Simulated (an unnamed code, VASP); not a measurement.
KNaLaNbO5: results and run times by method

The system is a crystal of composition KNaLaNbO5. A run at the HSE06 level (18 atoms, 4×4×2 k mesh) needed 6.0 min in the unnamed code, on 6 threads of an Intel Xeon Platinum 8488C (Sapphire Rapids).

Cell: 18 atoms, space group P4/nmm, edges of 5.796, 5.796 and 8.271 Å, angles of 90°, 15.44 Å³ per atom. Single points with forces, stress, DOS, Bader charges, populations and fields on a grid, computed with the unnamed code. Settings: no spin polarisation. Each one ran with 6 threads of an Intel Xeon Platinum 8488C (Sapphire Rapids).

Method  Basis                         k mesh  Gap (eV)  Pressure (GPa)  Largest force (eV/Å)  Wall time  Notes
r²SCAN  PAW (an earlier set), 500 eV  6×6×4   4.05      0.0             0.002                 69 s       also bands on a path
HSE06   PAW (an earlier set), 420 eV  4×4×2   5.07      −1.1            0.517                 6.0 min    also bands on a path
PBE0    PAW (an earlier set), 420 eV  4×4×2   5.81      −1.1            0.518                 2.5 min

No ratio to r²SCAN is drawn for HSE06 or PBE0, since the runs differ in settings.

Starting cell: 18 atoms, space group P4/nmm, edges of 5.814, 5.814 and 8.280 Å, angles of 90°, 15.55 Å³ per atom. Relaxation of cell and atoms, computed with the unnamed code. Settings: plane waves to 500 eV with PAW (an earlier set); a 6×6×4 k mesh; no spin polarisation. r²SCAN took 2.2 min on 6 threads of an Intel Xeon Platinum 8488C (Sapphire Rapids). Result: relaxed volume 15.44 Å³/atom, gap 4.05 eV.

Another cell: 18 atoms, space group P4/nmm, edges of 5.846, 5.846 and 8.413 Å, angles of 90°, 15.97 Å³ per atom. Single points with forces, stress and field gradients, run with VASP 6.6.1. Settings: a 4×4×3 k mesh.

Method   Basis                                    Gap (eV)  Pressure (GPa)  Largest force (eV/Å)  Hardware                            Notes
PBE+SOC  PAW (K_sv, La, Na_pv, Nb_sv, O), 520 eV  –         −1.9            0.660                 4 MPI ranks, AMD EPYC 9R14 (Zen 4)  noncollinear spin; also populations
r²SCAN   PAW (K_sv, La, Na_pv, Nb_sv, O), 580 eV  4.07      −4.4            0.881                 1 MPI rank, AMD EPYC 7R13 (Zen 3)   no spin polarisation

The forces show that the atoms are well away from equilibrium.

The HSE06 run was launched with:
    dft run input.yaml --threads 6 --pin off --max-ram 14336MiB --backend cpu --events-out ev --progress --plain --runs-dir out

Times are wall-clock times, each measured once on a shared host, where other jobs can slow it. The times of the unnamed code are those of a development build of December 2026. Gaps are read on the k mesh, which can miss the band edges. The results hold for the settings shown, and need not be converged.
